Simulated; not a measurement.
# What PBE and CCSD(T) cost for KHO

KHO (SMILES [K+].[OH-]) has 3 atoms, and is taken here as neutral and with spin multiplicity 1. A run at the CCSD(T)/def2-TZVPPD level (93 basis functions) took 1.4 s, on 2 threads of an Arm Neoverse V2. Every run below took under a minute.

Neighbour distances: O–H 0.95 Å. No bond of normal length joins K and HO, which come within 4.42 Å. Single points, computed with an electronic-structure code. Settings: def2-TZVPPD (93 functions). Each one ran with 2 threads of an Arm Neoverse V2.
- PBE-D4: 27 s; energy −675.42343 hartree
- r²SCAN-D4: 17 s; energy −675.63694 hartree
- B3LYP-D4: 13 s; energy −675.73047 hartree
- PBE0-D4: 20 s; energy −675.45424 hartree, HOMO–LUMO gap 0.67 eV
- ωB97M-V: 5.5 s; energy −675.65649 hartree
- CCSD(T) (6 frozen orbitals): 1.4 s; energy −675.00054 hartree, correlation energy −0.45443 hartree

At the same numerical settings on the same kind of machine, r²SCAN-D4 took about 0.64 times as long as PBE-D4, ωB97M-V about 0.21 times and CCSD(T) about 0.06 times. A ratio under one can come from fewer iterations or a quieter host.

The CCSD(T) run was launched with `dft run in.yaml --threads 2 --pin off --events-out ev --progress --plain --max-ram 5222MiB`.

Each time is the wall time of a single run on a host shared with other jobs, which makes it rough. The program was a development build of December 2026, and later builds may differ in speed. Unless noted, its times include a search for a lower state from other starts. Results belong to these settings; their convergence is not shown here.
